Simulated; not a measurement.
# Timings for Sn31O64: PBE and r²SCAN

The system is a supercell of composition Sn31O64. A run at the r²SCAN level (95 atoms, 1×1×1 k mesh) took 11 s, on one NVIDIA H100 GPU and 4 threads of an AMD EPYC 7R13 (Zen 3).

Cell: 95 atoms, edges of 11.626, 11.626 and 13.654 Å, angles of 54°, 54° and 71.9°, 12.71 Å³ per atom. Single points with forces, computed with an electronic-structure code. Settings: a 1×1×1 k mesh; no spin polarisation. Hardware for each run: one NVIDIA H100 GPU and 4 threads of an AMD EPYC 7R13 (Zen 3).
- PBE (plane waves to 420 eV with PAW (an earlier set); started from an earlier run): 3.2 s; no gap, largest force 0.013 eV/Å
- r²SCAN (plane waves to 500 eV with PAW (an earlier set)): 11 s; no gap, largest force 0.405 eV/Å

No ratio is drawn from the two times, since the runs differ in settings.

Times are wall-clock times, each measured once on a host shared with other jobs, which makes it rough. Other jobs may have used the GPU too. The times of the program are those of a development build of December 2026. The 1×1×1 mesh is coarse, and a denser one would cost more. Results belong to these settings; their convergence is not shown here.
